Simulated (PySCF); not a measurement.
# What PBE and PBE0 cost for C7H12P2

C7H12P2 (SMILES C#CP(C=CP)CCC) has 21 atoms, and is taken here as neutral and with spin multiplicity 1. An NMR calculation at the PBE0/pcSseg-1 level (227 basis functions) took 45 s in PySCF, on 1 thread of an AMD EPYC 7R43 (Zen 3). Every run below took under five minutes.

Neighbour distances: C–P 1.77 to 1.86 Å, C–C 1.22 to 1.52 Å, P–H 1.43 Å, C–H 1.07 to 1.10 Å. NMR calculations, computed with PySCF 2.14.0 (with in-house routines). Settings: pcSseg-1 (227 functions); density fitting. Each one ran with 1 thread of an AMD EPYC 7R43 (Zen 3).
- PBE: 63 s; mean C shielding 102.2 ppm, mean H shielding 28.41 ppm, HOMO–LUMO gap 3.84 eV
- PBE0 (continuum solvent, chloroform): 45 s; mean C shielding 105.6 ppm, mean H shielding 28.41 ppm, HOMO–LUMO gap 5.81 eV

No cost ratio is given, since the runs differ in settings.

Each time is the wall time of a single run on a shared host, where other jobs can slow it. The results hold for the settings shown, and need not be converged.
